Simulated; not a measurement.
# How long does r²SCAN0 take for C3H4S?

C3H4S (SMILES CC=C=S) has 8 atoms, and is taken here as neutral and with spin multiplicity 3, which need not be its ground state. A run at the r²SCAN0-D4/aug-cc-pVDZ level (132 basis functions) took 6.0 s, on 2 threads of an Intel Xeon 6975P-C (Granite Rapids). Every run below took under ten seconds.

Neighbour distances: C–S 1.55 Å, C–C 1.30 to 1.50 Å, C–H 1.09 Å. Single point with forces, computed with an electronic-structure code. Settings: aug-cc-pVDZ (132 functions); restricted open-shell. r²SCAN0-D4 took 6.0 s on 2 threads of an Intel Xeon 6975P-C (Granite Rapids). Result: energy −514.69122 hartree, dipole 2.74 D.

Another geometry was used too. Neighbour distances: C–S 1.56 Å, C–C 1.30 to 1.50 Å, C–H 1.08 to 1.09 Å. Single point, computed with an electronic-structure code. Settings: def2-SVP (80 functions); unrestricted; no search from other starts. r²SCAN-D4 took 3.3 s on 2 threads of an Intel Xeon at 2.5 GHz (Skylake/Cascade Lake). Result: energy −514.48701 hartree.

The r²SCAN0-D4/aug-cc-pVDZ run was launched with `dft run in.yaml --threads 2 --pin off --events-out ev --progress --plain --max-ram 4352MiB`.

Each time is the wall time of a single run on a shared host, where other jobs can slow it. The program was a development build of December 2026, and later builds may differ in speed. Unless noted, its times include a search for a lower state from other starts. Results belong to these settings; their convergence is not shown here.
